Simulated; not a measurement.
# The cost of calculations on Cd6H18Te6

Cd6H18Te6 has 30 atoms, and is taken here with a charge of −1 and with spin multiplicity 2. A run at the PBE0-D4/def2-TZVP level (648 basis functions) took 13 s, on one NVIDIA H100 GPU and 2 threads of an AMD EPYC 7R13 (Zen 3). Every run below took under a minute.

Neighbour distances: Cd–Te 2.87 to 3.26 Å, Te–H 1.68 Å, Cd–H 1.69 to 1.71 Å, H–H 0.77 Å. No bond of normal length joins Cd6H12Te6, H2, H2 and H2, which come within 2.40 Å. Single points, run with an electronic-structure code. Settings: def2-TZVP (648 functions); unrestricted; no search from other starts; density fitting; core potential. Each run used one NVIDIA H100 GPU and 2 threads of an AMD EPYC 7R13 (Zen 3).

| Method | Energy (hartree) | Wall time | Notes |
| --- | --- | --- | --- |
| PBE-D4 | −2625.71048 | 8.5 s | started from an earlier run |
| PBE0-D4 | −2625.77384 | 13 s |  |
| r²SCANh-D4 | −2626.55363 | 19 s | started from an earlier run |

No ratio to PBE-D4 is drawn for PBE0-D4 or r²SCANh-D4, because of different settings or a start from an earlier run. The highest filled level lies above zero in at least one run, where the extra charge is then held only by the finite basis.

The PBE0-D4 run was launched with `dft run in.yaml --threads 2 --pin off --events-out ev --progress --plain --max-ram 32768MiB --backend cuda --devices 0, --max-vram 18GiB`.

Times are wall-clock times, each measured once on a shared host, where other jobs can slow it. Other jobs may have used the GPU too. The program was a development build of December 2026, and later builds may differ in speed. Results belong to these settings; their convergence is not shown here.
